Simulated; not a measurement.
# What PBE and B3LYP cost for CH4AlFS

CH4AlFS (SMILES F[CH]([AlH2])S) has 8 atoms, and is taken here as neutral and with spin multiplicity 1. A geometry optimisation at the B3LYP-D4/STO-3G level (32 basis functions) took 6.7 s, on 1 thread of an AMD EPYC 9R45 (Zen 5). Every run below took under a minute.

Neighbour distances at the start include: C–S 1.75 Å, Al–C 1.98 Å, C–F 1.45 Å, S–H 1.41 Å. Geometry optimisations, run with an electronic-structure code.

| Method | Basis | Energy (hartree) | Dipole (D) | Wall time | Hardware |
| --- | --- | --- | --- | --- | --- |
| PBE-D4 | def2-SVP (84 functions) | −780.18944 | 5.78 | 29 s | 2 threads, Arm Neoverse V1 |
| B3LYP-D4 | STO-3G (32 functions) | −771.69875 | 1.19 | 6.7 s | 1 thread, AMD EPYC 9R45 (Zen 5) |

No cost ratio is given, since the runs differ in hardware and settings.

The B3LYP-D4/STO-3G run was launched with `dft run input.yaml --threads 1 --pin off --max-ram 2048MiB --backend cpu --events-out ev --progress --plain --runs-dir out`.

Times are wall-clock times, each measured once on a host shared with other jobs, which makes it rough. The times of the program are those of a development build of December 2026. Unless noted, its times include a search for a lower state from other starts. The results hold for the settings shown, and need not be converged.
